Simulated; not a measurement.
# What HF and r²SCAN cost for C5H9FO2

C5H9FO2 (SMILES CC(=O)C(F)CCO) has 17 atoms, and is taken here as neutral and with spin multiplicity 1. A run at the r²SCAN-D4/def2-SVP level (157 basis functions) needed 1.0 s, on 4 threads of an Intel Xeon 6975P-C (Granite Rapids).

Neighbour distances include: C–F 1.38 Å, C–O 1.20 to 1.40 Å, C–C 1.50 to 1.53 Å, O–H 0.96 Å. Single points, run with an electronic-structure code. Each run used 4 threads of an Intel Xeon 6975P-C (Granite Rapids).

| Method | Basis | Energy (hartree) | Wall time | Notes |
| --- | --- | --- | --- | --- |
| r²SCAN-D4 | def2-SVP (157 functions) | −445.65542 | 1.0 s | no search from other starts |
| HF | STO-3G (49 functions) | −437.96364 | 0.16 s |  |

No cost ratio is given, since the runs differ in settings.

The r²SCAN-D4/def2-SVP run was launched with `dft run input.yaml --threads 4 --pin off --max-ram 7830MiB --events-out events.jsonl --progress --plain --runs-dir runs`.

Times are wall-clock times, each measured once on a host shared with other jobs, which makes it rough. The program was a development build of December 2026, and later builds may differ in speed. Unless noted, its times include a search for a lower state from other starts. The results hold for the settings shown, and need not be converged.
